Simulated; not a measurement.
# Timings for CH4BSi: PBE, CCSD(T) and more

CH4BSi has 7 atoms, and is taken here as neutral and with spin multiplicity 2. A run at the CCSD(T)/def2-TZVPP level (160 basis functions) needed 72 s, on 2 threads of an Intel Xeon Platinum 8175M (Skylake).

Neighbour distances include: Si–C 1.77 Å, B–Si 1.92 Å, B–C 1.45 Å, Si–H 1.49 Å. No bond of normal length joins CH2BSi and H2, which come within 3.02 Å. Single points, computed with an electronic-structure code. Settings: def2-TZVPP (160 functions); unrestricted. Hardware for each run: 2 threads of an Intel Xeon Platinum 8175M (Skylake).

| Method | Energy (hartree) | Correlation energy (hartree) | Wall time | Notes |
| --- | --- | --- | --- | --- |
| PBE-D4 | −354.44930 | – | 5.5 s |  |
| r²SCAN-D4 | −354.62496 | – | 9.0 s |  |
| B3LYP-D4 | −354.72690 | – | 5.5 s |  |
| PBE0-D4 | −354.48224 | – | 6.5 s |  |
| ωB97M-V | −354.62488 | – | 14 s |  |
| CCSD(T) | −354.08013 | −0.43042 | 72 s | 7 frozen orbitals |

No ratio to PBE-D4 is drawn for the higher levels, because of different settings or searches for a lower state.

The CCSD(T) run was launched with `dft run in.yaml --threads 2 --pin off --events-out ev --progress --plain --max-ram 4352MiB`.

Times are wall-clock times, each measured once on a shared host, where other jobs can slow it. The times of the program are those of a development build of December 2026. Unless noted, its times include a search for a lower state from other starts. Results belong to these settings; their convergence is not shown here.
